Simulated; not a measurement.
# What r²SCAN and HSE06 cost for Ba8Hf7ZnO24

The system is a supercell of composition Ba8Hf7ZnO24 with a charge of −1 per cell. A run at the HSE06 level (40 atoms, 1×1×1 shifted k mesh) needed 63 s, on one NVIDIA GB200 GPU and 8 threads of an Arm Neoverse V2. Every run below took under five minutes.

Cell: 40 atoms, edges of 8.315 Å, angles of 90°, 14.37 Å³ per atom. Single points with forces, populations and analysis of states, computed with an electronic-structure code. Settings: a 1×1×1 shifted k mesh; spin-polarised; symmetry off. Each one ran with one NVIDIA GB200 GPU and 8 threads of an Arm Neoverse V2.

| Method | Basis | Gap (eV) | Largest force (eV/Å) | Net moment (μB) | Wall time |
| --- | --- | --- | --- | --- | --- |
| r²SCAN | PAW, 500 eV | none | 0.058 | 1.00 | 5.7 s |
| HSE06 | PAW, 420 eV | 0.68 | 0.210 | 1.00 | 63 s |

No ratio is drawn from the two times, since the runs differ in settings. At one k point in this cell, the results of HSE06 may be off.

Starting cell: 40 atoms, edges of 8.315 Å, angles of 90°, 14.37 Å³ per atom. Its atoms' positions may differ from those above. Relaxation of the atoms, run with an electronic-structure code. Further output: populations and analysis of states. Settings: plane waves to 420 eV with PAW; a 1×1×1 shifted k mesh; spin-polarised; symmetry off. HSE06 took 56 s on one NVIDIA GB200 GPU and 8 threads of an Arm Neoverse V2. Result: gap 0.76 eV, net moment 1.00 μB.

At one k point in this cell, the results of HSE06 may be off.

The HSE06 (single point) run was launched with `dft run in.yaml --threads 8 --pin off --max-ram 118750MiB --runs-dir r --events-out ev --progress --plain --backend cuda --devices 0, --max-vram 170GiB`.

Each time is the wall time of a single run on a host shared with other jobs, which makes it rough. Other jobs may have used the GPU too. The program was a development build of December 2026, and later builds may differ in speed. With spin, its times can include a search for a lower state. Gaps lie between the cell's highest filled and lowest empty level on the k mesh. The 1×1×1 mesh is coarse, and a denser one would cost more. Results belong to these settings; their convergence is not shown here.
